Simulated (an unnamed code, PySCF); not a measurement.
# How long does CCSD(T) take for C2H9ClSi3?

C2H9ClSi3 (SMILES C=C[SiH2][SiH]([SiH3])Cl) has 15 atoms, and is taken here as neutral and with spin multiplicity 1. A run at the CCSD(T)/def2-SVP level (145 basis functions) needed 53 s in the unnamed code, on 2 threads of an Intel Xeon at 2.5 GHz (Skylake/Cascade Lake).

Neighbour distances include: Si–Cl 2.11 Å, Si–Si 2.36 Å, Si–C 1.88 Å, C–C 1.34 Å. Single points, run with the unnamed code. Each run used 2 threads of an Intel Xeon at 2.5 GHz (Skylake/Cascade Lake).

| Method | Basis | Energy (hartree) | Correlation energy (hartree) | Wall time | Notes |
| --- | --- | --- | --- | --- | --- |
| MP2 | def2-TZVPP (356 functions) | −1408.25819 | −0.88218 | 40 s | 22 frozen orbitals |
| CCSD(T) | def2-SVP (145 functions) | −1407.63046 | −0.80848 | 53 s | 22 frozen orbitals |

No cost ratio is given, since the runs differ in settings.

Another geometry was used too. Neighbour distances include: Si–Cl 2.06 Å, Si–Si 2.33 Å, Si–C 1.89 Å, C–C 1.32 Å. NMR calculation with field gradients and fields on a grid, computed with PySCF 2.14.0 (with in-house routines). Settings: pcSseg-1 (175 functions); density fitting; PBE0. Result: mean C shielding 44.3 ppm, mean H shielding 26.75 ppm, HOMO–LUMO gap 6.95 eV.

Another geometry was used too. Neighbour distances include: Si–Cl 2.06 Å, Si–Si 2.33 Å, Si–C 1.88 Å, C–C 1.32 Å. Single point, run with the unnamed code. Settings: def2-SVP (145 functions); no search from other starts. r²SCAN-D4 took 6.6 s on 2 threads of an Intel Xeon at 2.5 GHz (Skylake/Cascade Lake). Result: energy −1409.68361 hartree, HOMO–LUMO gap 5.13 eV.

The CCSD(T)/def2-SVP run was launched with `dft run input.yaml --threads 2 --pin off --max-ram 5220MiB --events-out events.jsonl --progress --plain --runs-dir runs`.

Times are wall-clock times, each measured once on a shared host, where other jobs can slow it. The times of the unnamed code are those of a development build of December 2026. Unless noted, its times include a search for a lower state from other starts. Results belong to these settings; their convergence is not shown here.
